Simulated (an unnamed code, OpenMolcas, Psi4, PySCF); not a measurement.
What PBE and CCSD(T) cost for CaF

CaF (SMILES [F][Ca]) has 2 atoms, and is taken here as neutral and with spin multiplicity 4, which need not be its ground state. A run at the CCSD(T)/def2-TZVPP level (67 basis functions) finished in 12 s in the unnamed code, on 1 thread of an Arm Neoverse V2.

Neighbour distances: Ca–F 1.95 Å. Single points, computed with the unnamed code. Settings: unrestricted. Each run used 1 thread of an Arm Neoverse V2.

Method   Basis                      Energy (hartree)  Correlation energy (hartree)  Wall time  Notes
PBE      STO-3G (18 functions)      −768.50676        –                             12 s
SVWN5    STO-3G (18 functions)      −766.27962        –                             6.3 s
r²SCAN   STO-3G (18 functions)      −768.80565        –                             30 s
HF       STO-3G (18 functions)      −767.83674        –                             0.24 s
HSE06    STO-3G (18 functions)      −768.60317        –                             8.7 s
PBE0     STO-3G (18 functions)      −768.61554        –                             4.8 s
ωB97M-V  STO-3G (18 functions)      −768.91094        –                             41 s
B2PLYP   STO-3G (18 functions)      −768.57457        –                             4.2 s      6 frozen orbitals
MP2      STO-3G (18 functions)      −767.84103        −0.00429                      0.36 s     6 frozen orbitals
RPA@PBE  STO-3G (18 functions)      −767.88051        −0.05214                      13 s       6 frozen orbitals
CCSD(T)  def2-TZVPP (67 functions)  −776.48400        −0.41260                      12 s       6 frozen orbitals
full CI  STO-3G (18 functions)      −767.84456        –                             0.93 s     6 frozen orbitals

No ratio to PBE/STO-3G is drawn for the higher levels, because of different settings or searches for a lower state.

The geometry is the same as above. Single points, run with Psi4 1.11. Settings: def2-TZVPP (67 functions); unrestricted. Hardware for each run: 1 thread of an Intel Xeon at 2.5 GHz (Skylake/Cascade Lake).

Method      Energy (hartree)  Correlation energy (hartree)  Dipole (D)  Notes
r²SCAN      −777.14331        –                             2.33
HF          −776.06111        –                             2.71        also forces
ωB97M-V     −777.14880        –                             3.03
DSD-PBEP86  −776.71640        –                             –           6 frozen orbitals; density fitting for correlation
MP2         −776.43818        −0.37707                      –           6 frozen orbitals
MP3         −776.46557        −0.40446                      –           6 frozen orbitals
CCSD(T)     −776.47500        −0.41389                      –           6 frozen orbitals

No ratio to r²SCAN is drawn for the higher levels, since the runs differ in settings. MP2 gives 91 % of the correlation energy of CCSD(T). A busy host probably lengthened the run of CCSD(T).

The geometry is the same as above. Single points, computed with PySCF 2.14.0. Settings: def2-TZVPP (67 functions); unrestricted. Each run used 1 thread of an Arm Neoverse V1.

Method   Energy (hartree)  Correlation energy (hartree)  Dipole (D)  Notes
TPSS     −777.24325        –                             2.44
PBE0     −776.95068        –                             2.45
B2PLYP   −777.00978        –                             –           6 frozen orbitals
CCSD(T)  −776.47500        −0.41389                      –           6 frozen orbitals

The geometry is the same as above. Single points, run with OpenMolcas 26.06. Settings: def2-TZVPP (67 functions). Each one ran with 1 thread of an Arm Neoverse V1.

Method   Energy (hartree)  Dipole (D)  Notes
PBE      −776.88922        1.33        unrestricted
r²SCAN   −777.14300        2.33        unrestricted
HF       −776.07141        1.98        unrestricted
PBE0     −776.95306        1.90        unrestricted
CCSD(T)  −776.48395        –           6 frozen orbitals; restricted open-shell

The CCSD(T)/def2-TZVPP (unnamed code) run was launched with:
    dft run molecule.yaml --threads 1 --pin off --max-ram 3480MiB --events-out events.jsonl --progress --plain --runs-dir runs

Each time is the wall time of a single run on a host shared with other jobs, which makes it rough. The times of the unnamed code are those of a development build of December 2026. Unless noted, its times include a search for a lower state from other starts. The results hold for the settings shown, and need not be converged.
